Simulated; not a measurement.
# The cost of calculations on LuLa2N3

The system is a crystal of composition LuLa2N3. A run at the r²SCAN level (6 atoms, 10×10×10 k mesh) finished in 47 s, on 2 threads of an Arm Neoverse V2.

Cell: 6 atoms, space group I4/mmm, edges of 8.262 Å, angles of 154.7°, 154.7° and 36°, 17.09 Å³ per atom. Single points with forces, stress and bands on a path, run with an electronic-structure code. Settings: a 10×10×10 k mesh; no spin polarisation. Hardware for each run: 2 threads of an Arm Neoverse V2.
- PBE (plane waves to 420 eV with PAW): 20 s; no gap, pressure 1.0 GPa, largest force 0.054 eV/Å
- r²SCAN (plane waves to 500 eV with PAW): 47 s; gap 0.05 eV, pressure 0.0 GPa, largest force 0.000 eV/Å

No ratio is drawn from the two times, since the runs differ in settings.

The r²SCAN run was launched with `dft run input.yaml --threads 2 --pin off --max-ram 3686MiB --backend cpu --events-out ev --progress --plain --runs-dir out`.

Times are wall-clock times, each measured once on a shared host, where other jobs can slow it. The times of the program are those of a development build of December 2026. Gaps are read on the k mesh, which can miss the band edges. Results belong to these settings; their convergence is not shown here.
